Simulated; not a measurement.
# What PBE and CCSD(T) cost for C3H7NSe

C3H7NSe (SMILES C[Se]CC=N) has 12 atoms, and is taken here as neutral and with spin multiplicity 1. A run at the CCSD(T)/def2-TZVPP level (270 basis functions) finished in 5.1 min, on 4 threads of an Arm Neoverse V2. Every run below took under ten minutes.

Neighbour distances include: C–Se 1.94 Å, C–N 1.26 Å, C–C 1.51 Å, N–H 1.03 Å. Single points, computed with an electronic-structure code. Each one ran with 4 threads of an Arm Neoverse V2.

| Method | Basis | Energy (hartree) | Correlation energy (hartree) | HOMO–LUMO gap (eV) | Dipole (D) | Wall time | Notes |
| --- | --- | --- | --- | --- | --- | --- | --- |
| PBE-D4 | def2-TZVPP (270 functions) | −2574.30306 | – | 4.06 | 2.39 | 2.9 s | also forces |
| r²SCAN-D4 | def2-TZVPP (270 functions) | −2574.76760 | – | 4.52 | 2.45 | 5.5 s | also forces |
| PBE0-D4 | def2-TZVPP (270 functions) | −2574.39614 | – | 6.34 | – | 3.6 s |  |
| ωB97M-V | def2-TZVPP (270 functions) | −2574.66287 | – | 10.62 | 2.44 | 12 s | also forces |
| ωB97X-V | def2-TZVPP (270 functions) | −2574.60934 | – | 10.95 | – | 8.5 s |  |
| B2PLYP | def2-TZVPP (270 functions) | −2574.34855 | – | – | – | 6.5 s | 13 frozen orbitals |
| MP2 | def2-QZVPP (527 functions) | −2573.40756 | −1.33955 | – | – | 31 s | 13 frozen orbitals |
| CCSD(T) | def2-TZVPP (270 functions) | −2573.08341 | −1.07066 | – | – | 5.1 min | 13 frozen orbitals |

With matching settings and hardware, r²SCAN-D4/def2-TZVPP took about 1.9 times as long as PBE-D4/def2-TZVPP, and ωB97M-V/def2-TZVPP about 4.2 times. No ratio to PBE-D4/def2-TZVPP is drawn for the other higher levels, since the runs differ in settings.

The CCSD(T)/def2-TZVPP run was launched with `dft run in.yaml --threads 4 --pin off --events-out ev --progress --plain --max-ram 10444MiB`.

Each time is the wall time of a single run on a shared host, where other jobs can slow it. The times of the program are those of a development build of December 2026. Unless noted, its times include a search for a lower state from other starts. Results belong to these settings; their convergence is not shown here.
